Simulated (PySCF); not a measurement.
# C2H5F5GeOSi at 2 levels of theory: results, times and hardware

C2H5F5GeOSi (SMILES FC(F)(F)[C](F)(F)[GeH2][O][SiH3]) has 15 atoms, and is taken here as neutral and with spin multiplicity 1. An NMR calculation at the PBE0/pcSseg-1 level (226 basis functions) took 46 s in PySCF, on 1 thread of an Intel Xeon Platinum 8488C (Sapphire Rapids).

Neighbour distances include: Ge–O 1.76 Å, Ge–C 2.01 Å, Si–O 1.66 Å, C–F 1.33 to 1.36 Å. NMR calculations, computed with PySCF 2.14.0 (with in-house routines). Settings: pcSseg-1 (226 functions); density fitting. Each run used 1 thread of an Intel Xeon Platinum 8488C (Sapphire Rapids).
- PBE: 63 s; mean C shielding 50.8 ppm, mean H shielding 25.85 ppm, HOMO–LUMO gap 5.81 eV
- PBE0 (also field gradients): 46 s; mean C shielding 60.4 ppm, mean H shielding 26.11 ppm, HOMO–LUMO gap 8.22 eV

No cost ratio is given, since the runs differ in settings.

Each time is the wall time of a single run on a shared host, where other jobs can slow it. The results hold for the settings shown, and need not be converged.
